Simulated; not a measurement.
How long does CCSD(T) take for CHFSe?

CHFSe has 4 atoms, and is taken here with a charge of +1 and with spin multiplicity 2. A run at the CCSD(T)/def2-TZVPP level (124 basis functions) took 32 s, on 2 threads of an Arm Neoverse V1. Every run below took under five minutes.

Neighbour distances: C–Se 1.73 Å, C–F 1.32 Å, C–H 1.09 Å. Single points, computed with an electronic-structure code. Settings: unrestricted. Each one ran with 2 threads of an Arm Neoverse V1.

Method     Basis                       Energy (hartree)  Correlation energy (hartree)  Wall time  Notes
PBE-D4     def2-TZVPP (124 functions)  −2539.28280       –                             3.6 s
r²SCAN-D4  def2-TZVPP (124 functions)  −2539.70379       –                             4.4 s
B3LYP-D4   def2-TZVPP (124 functions)  −2539.81485       –                             2.6 s
PBE0-D4    def2-TZVPP (124 functions)  −2539.35199       –                             3.0 s
ωB97M-V    def2-TZVPP (124 functions)  −2539.60333       –                             9.5 s
B2PLYP     def2-TZVPP (124 functions)  −2539.31326       –                             8.5 s      11 frozen orbitals
MP2        def2-QZVPP (233 functions)  −2538.44997       −0.95659                      62 s       11 frozen orbitals
CCSD(T)    def2-TZVPP (124 functions)  −2538.10804       −0.66823                      32 s       11 frozen orbitals

No ratio to PBE-D4/def2-TZVPP is drawn for the higher levels, because of different settings or searches for a lower state. ⟨S²⟩ of the unrestricted determinant reaches 0.94, against 0.75 for a pure spin state.

The CCSD(T)/def2-TZVPP run was launched with:
    dft run in.yaml --threads 2 --pin off --events-out ev --progress --plain --max-ram 4352MiB

Each time is the wall time of a single run on a host shared with other jobs, which makes it rough. The program was a development build of December 2026, and later builds may differ in speed. Unless noted, its times include a search for a lower state from other starts. The results hold for the settings shown, and need not be converged.
